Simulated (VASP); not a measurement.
# How long does r²SCAN take for YCu?

The system is a crystal of composition YCu. A relaxation of cell and atoms at the r²SCAN level (2 atoms, 8×8×8 k mesh) finished in 2.3 min in VASP, with 1 MPI rank on an Intel Xeon 6975P-C (Granite Rapids).

Starting cell: 2 atoms, space group Pm-3m, edges of 3.458 Å, angles of 90°, 20.68 Å³ per atom. Relaxations of cell and atoms, run with VASP 6.6.1. Settings: plane waves to 600 eV with PAW (Cu, Y_sv); no spin polarisation.

| Method | k mesh | Relaxed volume (Å³/atom) | Gap (eV) | Wall time | Hardware |
| --- | --- | --- | --- | --- | --- |
| LDA | 8×8×8 | 19.33 | none | 82 s | 1 MPI rank, AMD EPYC (Zen 3) |
| PBEsol-D3(BJ) | 8×8×8 | 19.11 | none | 1.9 min | 1 MPI rank, AMD EPYC (Zen 3) |
| r²SCAN | 8×8×8 | 20.76 | none | 2.3 min | 1 MPI rank, Intel Xeon 6975P-C (Granite Rapids) |
| r²SCAN | 12×12×12 | 20.79 | none | 9.3 min | 1 MPI rank, Intel Xeon Platinum 8488C (Sapphire Rapids) |

No ratio to LDA is drawn for r²SCAN (8×8×8 mesh) or r²SCAN (12×12×12 mesh), since the runs differ in hardware and settings. The cell relaxes to 20.76 Å³ per atom with r²SCAN (8×8×8 mesh), against 19.33 with LDA. The time of r²SCAN (12×12×12 mesh) includes a first step with PBE, which took 48 s.

The r²SCAN (8×8×8 mesh) run was launched with `mpirun -np 1 vasp_std > vasp.out`.

Times are wall-clock times, each measured once on a shared host, where other jobs can slow it. Results belong to these settings; their convergence is not shown here.
